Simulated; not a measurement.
# Timings for PdCu34: LDA, r²SCAN and more

The system is a supercell of composition PdCu34. A run at the r²SCAN level (35 atoms, 3×3×2 k mesh) finished in 12 s, on one NVIDIA H100 GPU and 2 threads of an AMD EPYC 7R13 (Zen 3). Every run below took under a minute.

Cell: 35 atoms, edges of 7.701, 7.701 and 10.268 Å, angles of 60°, 12.30 Å³ per atom. Single points with forces, run with an electronic-structure code. Settings: a 3×3×2 k mesh; no spin polarisation. Hardware for each run: one NVIDIA H100 GPU and 2 threads of an AMD EPYC 7R13 (Zen 3).

| Method | Basis | Gap (eV) | Largest force (eV/Å) | Wall time |
| --- | --- | --- | --- | --- |
| LDA | PAW (an earlier set), 420 eV | none | 0.090 | 10 s |
| PBEsol | PAW (an earlier set), 420 eV | none | 0.053 | 13 s |
| r²SCAN | PAW (an earlier set), 500 eV | none | 0.060 | 12 s |

No ratio to LDA is drawn for r²SCAN, since the runs differ in settings.

Times are wall-clock times, each measured once on a shared host, where other jobs can slow it. Other jobs may have used the GPU too. The times of the program are those of a development build of December 2026. The results hold for the settings shown, and need not be converged.
